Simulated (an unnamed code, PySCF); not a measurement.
C4H5BCl2S: results and run times by method

C4H5BCl2S (SMILES ClB(Cl)C1=CCCS1) has 13 atoms, and is taken here as neutral and with spin multiplicity 1. A run at the CCSD(T)/def2-SVP level (149 basis functions) took 37 s in the unnamed code, on 4 threads of an Arm Neoverse V1.

Neighbour distances include: C–S 1.78 to 1.84 Å, B–Cl 1.76 Å, C–C 1.36 to 1.53 Å, B–C 1.54 Å. Single points, computed with the unnamed code. Each one ran with 4 threads of an Arm Neoverse V1.

Method   Basis                       Energy (hartree)  Correlation energy (hartree)  HOMO–LUMO gap (eV)  Dipole (D)  Wall time  Notes
PBE0     def2-SVPD (221 functions)   −1497.78473       –                             4.05                3.48        7.8 s      also forces
MP2      def2-TZVPP (351 functions)  −1497.06978       −1.29527                      –                   –           15 s       20 frozen orbitals
CCSD(T)  def2-SVP (149 functions)    −1496.24903       −1.11994                      –                   –           37 s       20 frozen orbitals

No ratio to PBE0/def2-SVPD is drawn for MP2/def2-TZVPP or CCSD(T)/def2-SVP, since the runs differ in settings.

Another geometry was used too. Neighbour distances include: B–Cl 1.72 Å, C–S 1.77 to 1.84 Å, C–C 1.34 to 1.53 Å, B–C 1.55 Å. NMR calculations with field gradients and a triplet excitation, computed with PySCF 2.14.0 (with in-house routines). Settings: density fitting. Hardware for each run: 1 thread of an AMD EPYC 7571.

Method  Basis                     Mean C shielding (ppm)  Mean H shielding (ppm)  HOMO–LUMO gap (eV)  Notes
LDA     6-31G (94 functions)      106.8                   28.42                   2.14
PBE0    pcSseg-1 (182 functions)  90.5                    27.75                   4.10                also fields on a grid

Another geometry was used too. Neighbour distances include: C–S 1.77 to 1.84 Å, B–Cl 1.72 Å, C–C 1.34 to 1.53 Å, B–C 1.55 Å. Single point, computed with the unnamed code. Settings: def2-SVP (149 functions); no search from other starts. r²SCAN-D4 took 2.5 s on 4 threads of an Arm Neoverse V1. Result: energy −1498.22620 hartree.

The CCSD(T)/def2-SVP run was launched with:
    dft run input.yaml --threads 4 --pin off --max-ram 7830MiB --events-out events.jsonl --progress --plain --runs-dir runs

Each time is the wall time of a single run on a host shared with other jobs, which makes it rough. The unnamed code was a development build of December 2026, and later builds may differ in speed. Unless noted, its times include a search for a lower state from other starts. Results belong to these settings; their convergence is not shown here.
